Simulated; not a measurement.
# Timings for GaSiH3BrF: HF and r²SCAN

GaSiH3BrF (SMILES [F][GaH-]([SiH2+])[Br]) has 7 atoms, and is taken here as neutral and with spin multiplicity 1. A run at the r²SCAN-D4/def2-SVP level (111 basis functions) needed 2.4 s, on 2 threads of an AMD EPYC 7R43 (Zen 3). Every run below took under ten seconds.

Neighbour distances include: Ga–Br 2.28 Å, Ga–Si 2.49 Å, Ga–F 1.83 Å, Ga–H 1.54 Å. Single points, run with an electronic-structure code. Hardware for each run: 2 threads of an AMD EPYC 7R43 (Zen 3).
- r²SCAN-D4 (def2-SVP, 111 functions; no search from other starts): 2.4 s; energy −4889.37475 hartree, HOMO–LUMO gap 2.35 eV
- HF (STO-3G, 53 functions): 0.49 s; energy −4830.93300 hartree

No cost ratio is given, since the runs differ in settings.

The r²SCAN-D4/def2-SVP run was launched with `dft run input.yaml --threads 2 --pin off --max-ram 4350MiB --events-out events.jsonl --progress --plain --runs-dir runs`.

Times are wall-clock times, each measured once on a shared host, where other jobs can slow it. The program was a development build of December 2026, and later builds may differ in speed. Unless noted, its times include a search for a lower state from other starts. Results belong to these settings; their convergence is not shown here.
